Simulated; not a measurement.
# CH4ISi: results and run times by method

CH4ISi (SMILES [SiH3][CH-]I) has 7 atoms, and is taken here with a charge of −1 and with spin multiplicity 1. A run at the r²SCAN-D4/def2-SVPD level (111 basis functions) finished in 2.1 s, on 2 threads of an Arm Neoverse V1. Every run below took under ten seconds.

Neighbour distances: C–I 2.26 Å, Si–C 1.83 Å, Si–H 1.48 to 1.50 Å, C–H 1.10 Å. Single points, run with an electronic-structure code. Hardware for each run: 2 threads of an Arm Neoverse V1.
- r²SCAN-D4 (def2-SVPD, 111 functions; no search from other starts; core potential): 2.1 s; energy −627.63674 hartree
- HF (STO-3G, 45 functions): 0.46 s; energy −7175.82189 hartree

No cost ratio is given, since the runs differ in settings.

The r²SCAN-D4/def2-SVPD run was launched with `dft run input.yaml --threads 2 --pin off --max-ram 4350MiB --events-out events.jsonl --progress --plain --runs-dir runs`.

Times are wall-clock times, each measured once on a shared host, where other jobs can slow it. The program was a development build of December 2026, and later builds may differ in speed. Unless noted, its times include a search for a lower state from other starts. Results belong to these settings; their convergence is not shown here.
